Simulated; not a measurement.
# C10H14Br2O4V: results and run times by method

C10H14Br2O4V has 31 atoms, and is taken here as neutral and with spin multiplicity 4, which need not be its ground state. A run at the PBE0-D4/def2-TZVP level (659 basis functions) needed 28 s, on one NVIDIA H100 GPU and 2 threads of an AMD EPYC 7R13 (Zen 3).

Neighbour distances include: V–Br 2.53 Å, V–O 1.99 Å, C–O 1.28 Å, C–C 1.41 to 1.52 Å. Single points, run with an electronic-structure code. Settings: def2-TZVP (659 functions); unrestricted; no search from other starts; density fitting. Hardware for each run: one NVIDIA H100 GPU and 2 threads of an AMD EPYC 7R13 (Zen 3).
- PBE-D4 (started from an earlier run): 18 s; energy −6781.39857 hartree
- r²SCAN-D4 (started from an earlier run): 22 s; energy −6782.77067 hartree
- PBE0-D4: 28 s; energy −6781.59291 hartree

No ratio to PBE-D4 is drawn for r²SCAN-D4 or PBE0-D4, because of different settings or a start from an earlier run. A busy host probably lengthened the runs of PBE-D4 and PBE0-D4.

The PBE0-D4 run was launched with `dft run in.yaml --threads 2 --pin off --events-out ev --progress --plain --max-ram 32768MiB --backend cuda --devices 0, --max-vram 18GiB`.

Each time is the wall time of a single run on a shared host, where other jobs can slow it. Other jobs may have used the GPU too. The times of the program are those of a development build of December 2026. The results hold for the settings shown, and need not be converged.
